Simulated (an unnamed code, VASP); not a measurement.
# How long does PBE0 take for NdBi2O4I?

The system is a crystal of composition NdBi2O4I. A run at the PBE0 level (8 atoms, 2×2×1 k mesh) took 13 min in VASP, with 1 MPI rank on an AMD EPYC (Zen 5).

Cell: 8 atoms, space group P4/mmm, edges of 4.013, 4.013 and 9.758 Å, angles of 90°, 19.64 Å³ per atom. Single point with forces, stress and populations, computed with VASP 6.6.1. Settings: plane waves to 520 eV with PAW (Bi_d, I, Nd, O); a 2×2×1 k mesh; spin-polarised. PBE0 took 13 min with 1 MPI rank on an AMD EPYC (Zen 5). Result: gap 2.95 eV, pressure −3.7 GPa, largest force 1.233 eV/Å, net moment 3.00 μB.

The forces show that the atoms are well away from equilibrium. The time of PBE0 includes a first step with PBE, which took 84 s.

Another cell: 8 atoms, space group P4/mmm, edges of 3.960, 3.960 and 9.611 Å, angles of 90°, 18.84 Å³ per atom. Single point with forces, stress and populations, run with the unnamed code. Settings: plane waves to 420 eV with PAW; a 5×5×2 k mesh; no spin polarisation; PBEsol+U (U = 4 eV on Nd). Result: no gap, pressure −1.7 GPa, largest force 0.257 eV/Å.

Each step of the PBE0 run was launched with `mpirun -np 1 vasp_std > vasp.out`.

Each time is the wall time of a single run on a host shared with other jobs, which makes it rough. The unnamed code was a development build of December 2026. Gaps are read on the k mesh, which can miss the band edges. The 2×2×1 mesh is coarse, and a denser one would cost more. Some runs may not have reached the lowest state. Results belong to these settings; their convergence is not shown here.
